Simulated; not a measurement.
# C2H5AlLi: results and run times by method

C2H5AlLi has 9 atoms, and is taken here with a charge of +1 and with spin multiplicity 1. A run at the r²SCAN-D4/def2-SVP level (80 basis functions) finished in 2.1 s, on 1 thread of an Arm Neoverse V2. Every run below took under ten seconds.

Neighbour distances: Al–C 2.03 Å, C–C 1.55 Å, Li–C 2.27 Å, C–H 1.09 to 1.12 Å. Single points, run with an electronic-structure code. Each run used 1 thread of an Arm Neoverse V2.

| Method | Basis | Energy (hartree) | Wall time | Notes |
| --- | --- | --- | --- | --- |
| r²SCAN-D4 | def2-SVP (80 functions) | −328.70004 | 2.1 s | no search from other starts |
| HF | STO-3G (29 functions) | −323.89970 | 0.14 s |  |

No cost ratio is given, since the runs differ in settings.

The r²SCAN-D4/def2-SVP run was launched with `dft run input.yaml --threads 1 --pin off --max-ram 2610MiB --events-out events.jsonl --progress --plain --runs-dir runs`.

Times are wall-clock times, each measured once on a host shared with other jobs, which makes it rough. The times of the program are those of a development build of December 2026. Unless noted, its times include a search for a lower state from other starts. Results belong to these settings; their convergence is not shown here.
